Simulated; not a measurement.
# The cost of calculations on C4H4O2Ti

C4H4O2Ti has 11 atoms, and is taken here as neutral and with spin multiplicity 1. A run at the r²SCAN-D4/def2-SVP level (135 basis functions) took 3.6 s, on 2 threads of an Arm Neoverse V2.

Neighbour distances include: Ti–O 1.70 to 2.28 Å, Ti–C 1.99 to 2.03 Å, C–O 1.34 Å, C–C 1.21 Å. Single points, run with an electronic-structure code. Hardware for each run: 2 threads of an Arm Neoverse V2.

| Method | Basis | Energy (hartree) | HOMO–LUMO gap (eV) | Wall time | Notes |
| --- | --- | --- | --- | --- | --- |
| r²SCAN-D4 | def2-SVP (135 functions) | −1154.06336 | 1.16 | 3.6 s | no search from other starts |
| HF | STO-3G (52 functions) | −1139.29050 | – | 0.38 s |  |

No ratio is drawn from the two times, since the runs differ in settings.

The r²SCAN-D4/def2-SVP run was launched with `dft run input.yaml --threads 2 --pin off --max-ram 6090MiB --events-out events.jsonl --progress --plain --runs-dir runs`.

Each time is the wall time of a single run on a host shared with other jobs, which makes it rough. The program was a development build of December 2026, and later builds may differ in speed. Unless noted, its times include a search for a lower state from other starts. Results belong to these settings; their convergence is not shown here.
